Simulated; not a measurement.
# GaGeSiH4Cl at 2 levels of theory: results, times and hardware

GaGeSiH4Cl (SMILES [SiH3][Ge-]([Cl])[GaH+]) has 8 atoms, and is taken here as neutral and with spin multiplicity 1. A run at the r²SCAN-D4/def2-SVP level (120 basis functions) finished in 2.4 s, on 2 threads of an Intel Xeon Platinum 8259CL (Cascade Lake). Every run below took under ten seconds.

Neighbour distances include: Ga–Ge 2.58 Å, Ge–Cl 2.21 Å, Ge–Si 2.47 Å, Ga–H 1.81 Å. Single points, computed with an electronic-structure code. Hardware for each run: 2 threads of an Intel Xeon Platinum 8259CL (Cascade Lake).
- r²SCAN-D4 (def2-SVP, 120 functions; no search from other starts): 2.4 s; energy −4753.14982 hartree, HOMO–LUMO gap 2.48 eV
- HF (STO-3G, 58 functions): 2.7 s; energy −4695.09290 hartree

No ratio is drawn from the two times, since the runs differ in settings.

The r²SCAN-D4/def2-SVP run was launched with `dft run input.yaml --threads 2 --pin off --max-ram 4350MiB --events-out events.jsonl --progress --plain --runs-dir runs`.

Times are wall-clock times, each measured once on a shared host, where other jobs can slow it. The program was a development build of December 2026, and later builds may differ in speed. Unless noted, its times include a search for a lower state from other starts. The results hold for the settings shown, and need not be converged.
